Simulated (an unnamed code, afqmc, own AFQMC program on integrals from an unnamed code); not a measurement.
AlSi2H6O2 at 9 levels of theory: results, times and hardware

AlSi2H6O2 has 11 atoms, and is taken here as neutral and with spin multiplicity 2. A run at the CCSD(T)/def2-TZVPP level (272 basis functions) took 32 s in the unnamed code, on one NVIDIA H100 GPU and 1 thread of an AMD EPYC 7R13 (Zen 3).

Neighbour distances: Si–O 1.65 Å, Al–O 1.70 Å, Si–H 1.49 to 1.50 Å. Single points, computed with the unnamed code. Settings: unrestricted. Each one ran with one NVIDIA H100 GPU and 1 thread of an AMD EPYC 7R13 (Zen 3).

Method   Basis                       Energy (hartree)  Correlation energy (hartree)  Wall time  Notes
PBE      def2-TZVP (209 functions)   −975.10153        –                             7.5 s
r²SCAN   def2-TZVP (209 functions)   −975.56435        –                             5.5 s
B3LYP    def2-TZVP (209 functions)   −975.79034        –                             7.5 s
PBE0     def2-TZVP (209 functions)   −975.18702        –                             11 s
ωB97M-V  def2-TZVP (209 functions)   −975.60121        –                             15 s
B2PLYP   def2-TZVP (209 functions)   −975.26130        –                             10 s       17 frozen orbitals
MP2      def2-QZVPP (504 functions)  −974.15731        −0.83308                      15 s       17 frozen orbitals
CCSD(T)  def2-TZVPP (272 functions)  −974.13332        −0.84338                      32 s       17 frozen orbitals

No ratio to PBE/def2-TZVP is drawn for the higher levels, because of different settings or searches for a lower state.

The geometry is the same as above. Single point, run with afqmc (an in-house AFQMC program). Settings: def2-SVP (112 functions); unrestricted; 29 correlated electrons; integrals made beforehand. AFQMC/CISD (phaseless, with the CISD trial state; statistical error 0.42 millihartree) result: energy −973.46636 hartree.

The CCSD(T)/def2-TZVPP run was launched with:
    dft run in.yaml --threads 1 --pin off --events-out ev --progress --plain --max-ram 24576MiB --backend cuda --devices 0, --max-vram 18GiB

Each time is the wall time of a single run on a shared host, where other jobs can slow it. Other jobs may have used the GPU too. The times of the unnamed code are those of a development build of December 2026. Unless noted, its times include a search for a lower state from other starts. Results belong to these settings; their convergence is not shown here.
